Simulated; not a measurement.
# What PBEsol and r²SCAN cost for Ba2SrTi3O9

The system is a crystal of composition Ba2SrTi3O9. A relaxation of the atoms at the r²SCAN level (15 atoms, 6×6×8 k mesh) took 9.8 min, on 4 threads of an Intel Xeon at 2.5 GHz (Skylake/Cascade Lake). Every run below took under ten minutes.

Starting cell: 15 atoms, space group Cmm2, edges of 8.913, 8.913 and 4.098 Å, angles of 90°, 90° and 143.1°, 13.04 Å³ per atom. Relaxations of the atoms, computed with an electronic-structure code. Settings: a 6×6×8 k mesh; no spin polarisation.

| Method | Basis | Gap (eV) | Wall time | Hardware |
| --- | --- | --- | --- | --- |
| PBEsol | PAW, 420 eV | 1.82 | 2.7 min | 4 threads, Intel Xeon Platinum 8488C (Sapphire Rapids) |
| r²SCAN | PAW, 500 eV | 2.21 | 9.8 min | 4 threads, Intel Xeon at 2.5 GHz (Skylake/Cascade Lake) |

No cost ratio is given, since the runs differ in hardware and settings.

The r²SCAN run was launched with `dft run input.yaml --threads 4 --pin off --max-ram 10240MiB --backend cpu --events-out ev --progress --plain --runs-dir out`.

Times are wall-clock times, each measured once on a shared host, where other jobs can slow it. The times of the program are those of a development build of December 2026. Gaps are read on the k mesh, which can miss the band edges. Results belong to these settings; their convergence is not shown here.
